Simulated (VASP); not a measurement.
# VO: results and run times by method

The system is a periodic cell of composition VO. A run at the r²SCAN level (4 atoms, 3×4×3 k mesh) needed 5.0 min in VASP, with 1 MPI rank on an Intel Xeon Platinum 8375C (Ice Lake). Every run below took under ten minutes.

Starting cell: 4 atoms, edges of 5.101 Å, angles of 33.6°, 9.03 Å³ per atom. Relaxation of the atoms, computed with VASP 6.6.1. Further output: populations. Settings: plane waves to 520 eV with PAW (O, V_sv); a 2×2×2 k mesh; spin-polarised. PBE+U (U = 4.5 eV on V) took 1.8 min with 1 MPI rank on an AMD EPYC 9R14 (Zen 4). Result: gap 2.78 eV.

Another cell: 4 atoms, edges of 3.633, 3.628 and 3.632 Å, angles of 60.1°, 59.9° and 60°, 8.46 Å³ per atom. Single point with forces, stress and populations, run with VASP 6.6.1. Settings: plane waves to 660 eV with PAW (O, V_sv); a 3×4×3 k mesh; spin-polarised. r²SCAN took 5.0 min with 1 MPI rank on an Intel Xeon Platinum 8375C (Ice Lake). Result: no gap, pressure 5.3 GPa, largest force 0.355 eV/Å.

The time of r²SCAN includes a first step with PBE, which took 87 s.

Each step of the r²SCAN run was launched with `mpirun -np 1 vasp_std > vasp.out`.

Times are wall-clock times, each measured once on a shared host, where other jobs can slow it. Gaps are read on the k mesh, which can miss the band edges. The 2×2×2 and 3×4×3 meshes are coarse, and a denser one would cost more. The results hold for the settings shown, and need not be converged.
